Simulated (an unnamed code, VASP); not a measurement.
# Ge2P4Te at 2 levels of theory: results, times and hardware

The system is a crystal of composition Ge2P4Te. A relaxation of cell and atoms at the r²SCAN+rVV10 level (7 atoms, 4×4×6 k mesh) finished in 60 s in the unnamed code, on 4 threads of an Arm Neoverse V1.

Starting cell: 7 atoms, space group Cmmm, edges of 6.228, 6.228 and 3.704 Å, angles of 90°, 90° and 114.7°, 18.65 Å³ per atom. Relaxation of cell and atoms, run with the unnamed code. Settings: plane waves to 500 eV with PAW; a 4×4×6 k mesh; no spin polarisation. r²SCAN+rVV10 took 60 s on 4 threads of an Arm Neoverse V1. Result: relaxed volume 19.04 Å³/atom, no gap.

The cell is the same as at the start above. Single point with forces, stress and fields on a grid, run with VASP 6.6.1. Settings: plane waves to 500 eV with PAW (Ge_d, P, Te); a 4×4×6 k mesh; no spin polarisation; PBEsol. Result: no gap, pressure 0.0 GPa, largest force 0.007 eV/Å.

The r²SCAN+rVV10 run was launched with `dft run input.yaml --threads 4 --pin off --max-ram 4608MiB --backend cpu --events-out ev --progress --plain --runs-dir out`.

Times are wall-clock times, each measured once on a shared host, where other jobs can slow it. The unnamed code was a development build of December 2026, and later builds may differ in speed. Results belong to these settings; their convergence is not shown here.
